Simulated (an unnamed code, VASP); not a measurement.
# How long does HSE06 take for Sr32O31?

The system is a supercell of composition Sr32O31 with a charge of +2 per cell. A run at the HSE06 level (63 atoms, 1×1×1 shifted k mesh) finished in 23 s in the unnamed code, on one NVIDIA GB300 GPU and 8 threads of an Arm Neoverse V2.

Cell: 63 atoms, edges of 10.245 Å, angles of 90°, 17.07 Å³ per atom. Single point with forces, populations and analysis of states, run with the unnamed code. Settings: plane waves to 420 eV with PAW; a 1×1×1 shifted k mesh; no spin polarisation; symmetry off. HSE06 took 23 s on one NVIDIA GB300 GPU and 8 threads of an Arm Neoverse V2. Result: gap 3.42 eV, largest force 0.050 eV/Å.

The cell is the same as above. Single point with forces and stress, computed with VASP 6.6.1. Settings: plane waves to 520 eV with PAW (O, Sr_sv); a 1×1×1 shifted k mesh; no spin polarisation; symmetry off; PBEsol with 1 MPI rank on an AMD EPYC 7R43 (Zen 3). Result: largest force 0.040 eV/Å.

The HSE06 run was launched with `dft run in.yaml --threads 8 --pin off --max-ram 118750MiB --runs-dir r --events-out ev --progress --plain --backend cuda --devices 0,`.

Times are wall-clock times, each measured once on a host shared with other jobs, which makes it rough. Other jobs may have used the GPU too. The times of the unnamed code are those of a development build of December 2026. Gaps lie between the cell's highest filled and lowest empty level on the k mesh. The results hold for the settings shown, and need not be converged.
